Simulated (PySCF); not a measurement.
# The cost of calculations on C7H6N2

C7H6N2 (SMILES Cc1cccc(C#N)n1) has 15 atoms, and is taken here as neutral and with spin multiplicity 1. A TDDFT calculation at the PBE0/def2-SVPD level (228 basis functions) took 42 s in PySCF, on 1 thread of an Arm Neoverse V2. Every run below took under five minutes.

Neighbour distances: C–N 1.15 to 1.33 Å, C–C 1.38 to 1.49 Å, C–H 1.08 to 1.09 Å. TDDFT calculation with polarisability and fields on a grid, computed with PySCF 2.14.0 (with in-house routines). Settings: def2-SVPD (228 functions); density fitting. PBE0 (6 singlets and 2 triplets) took 42 s on 1 thread of an Arm Neoverse V2. Result: lowest singlet excitation 4.54 eV, HOMO–LUMO gap 5.97 eV.

Another geometry was used too. Neighbour distances: C–N 1.16 to 1.34 Å, C–C 1.39 to 1.50 Å, C–H 1.09 to 1.10 Å. TDDFT calculation with polarisability, computed with PySCF 2.14.0 (with in-house routines). Settings: def2-SVPD (228 functions); density fitting; continuum solvent, chloroform. CAM-B3LYP (6 singlets) took 1.7 min on 1 thread of an Intel Xeon at 2.5 GHz. Result: lowest singlet excitation 4.88 eV, HOMO–LUMO gap 8.15 eV.

Times are wall-clock times, each measured once on a shared host, where other jobs can slow it. Results belong to these settings; their convergence is not shown here.
